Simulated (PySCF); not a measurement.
# How long does PBE0 take for C6H7B?

C6H7B (SMILES BC1(C#C)C2CC21) has 14 atoms, and is taken here as neutral and with spin multiplicity 1. An NMR calculation at the PBE0/ANO-RCC-VDZP level (133 basis functions) needed 24 s in PySCF, on 1 thread of an Arm Neoverse V1. Every run below took under a minute.

Neighbour distances: C–C 1.20 to 1.54 Å, B–C 1.55 Å, C–H 1.05 to 1.08 Å, B–H 1.17 Å. NMR calculations, computed with PySCF 2.14.0 (with in-house routines). Settings: density fitting. Each run used 1 thread of an Arm Neoverse V1.
- revPBE (pcSseg-1, 154 functions; also field gradients and a triplet excitation): 26 s; mean C shielding 136.9 ppm, mean H shielding 28.13 ppm, HOMO–LUMO gap 3.77 eV
- PBE0 (ANO-RCC-VDZP, 133 functions): 24 s; mean C shielding 148.0 ppm, mean H shielding 27.91 ppm, HOMO–LUMO gap 5.89 eV
- WP04 (3-21G, 77 functions): 5.2 s; mean C shielding 161.7 ppm, mean H shielding 29.79 ppm, HOMO–LUMO gap 5.33 eV

No ratio to revPBE/pcSseg-1 is drawn for PBE0/ANO-RCC-VDZP or WP04/3-21G, since the runs differ in settings.

Times are wall-clock times, each measured once on a shared host, where other jobs can slow it. Results belong to these settings; their convergence is not shown here.
